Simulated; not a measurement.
C3H7Cl3GeO: results and run times by method

C3H7Cl3GeO has 15 atoms, and is taken here with a charge of +1 and with spin multiplicity 2. A run at the B3LYP-D4/def2-TZVP level (325 basis functions) finished in 47 s, on 4 threads of an Arm Neoverse V1, building on an earlier run. Every run below took under a minute.

Neighbour distances include: Ge–Cl 2.13 to 2.15 Å, Ge–O 1.75 Å, C–O 1.45 Å, C–C 1.52 Å. Single points, computed with an electronic-structure code. Settings: def2-TZVP (325 functions); unrestricted; no search from other starts. Each one ran with 4 threads of an Arm Neoverse V1.

Method    Energy (hartree)  Wall time  Notes
PBE-D4    −3650.17045       24 s       started from an earlier run
B3LYP-D4  −3651.37428       47 s       started from an earlier run
PBE0-D4   −3650.33278       57 s

No ratio to PBE-D4 is drawn for B3LYP-D4 or PBE0-D4, because of different settings or a start from an earlier run.

The B3LYP-D4 run was launched with:
    dft run in.yaml --threads 4 --pin off --events-out ev --progress --plain --max-ram 8704MiB

Times are wall-clock times, each measured once on a shared host, where other jobs can slow it. The times of the program are those of a development build of December 2026. The results hold for the settings shown, and need not be converged.
